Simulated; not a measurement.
# How long does CCSD(T) take for BSnSiH6?

BSnSiH6 has 9 atoms, and is taken here as neutral and with spin multiplicity 2. A run at the CCSD(T)/def2-SVP level (88 basis functions) finished in 16 s, on 2 threads of an Arm Neoverse V2. Every run below took under a minute.

Neighbour distances include: Sn–Si 2.60 Å, B–Sn 2.75 Å, B–Si 1.94 Å, Sn–H 1.72 Å. Single points, run with an electronic-structure code. Settings: unrestricted; core potential. Each run used 2 threads of an Arm Neoverse V2.

| Method | Basis | Energy (hartree) | Correlation energy (hartree) | Dipole (D) | Wall time | Notes |
| --- | --- | --- | --- | --- | --- | --- |
| PBE0 | def2-TZVPD (190 functions) | −532.03676 | – | 1.44 | 10 s | also forces |
| MP2 | def2-TZVPP (207 functions) | −530.96463 | −0.55781 | – | 6.6 s | 10 frozen orbitals |
| CCSD(T) | def2-SVP (88 functions) | −530.63230 | −0.36443 | – | 16 s | 10 frozen orbitals |

No ratio to PBE0/def2-TZVPD is drawn for MP2/def2-TZVPP or CCSD(T)/def2-SVP, since the runs differ in settings.

Another geometry was used too. Neighbour distances include: Sn–Si 3.11 Å, B–Sn 2.72 Å, B–Si 1.91 Å, Sn–H 1.81 Å. Single point, computed with an electronic-structure code. Settings: def2-SVP (88 functions); unrestricted; no search from other starts; core potential. r²SCAN-D4 took 3.9 s on 2 threads of an Arm Neoverse V2. Result: energy −532.05944 hartree.

The CCSD(T)/def2-SVP run was launched with `dft run input.yaml --threads 2 --pin off --max-ram 4350MiB --events-out events.jsonl --progress --plain --runs-dir runs`.

Each time is the wall time of a single run on a host shared with other jobs, which makes it rough. The program was a development build of December 2026, and later builds may differ in speed. Unless noted, its times include a search for a lower state from other starts. The results hold for the settings shown, and need not be converged.
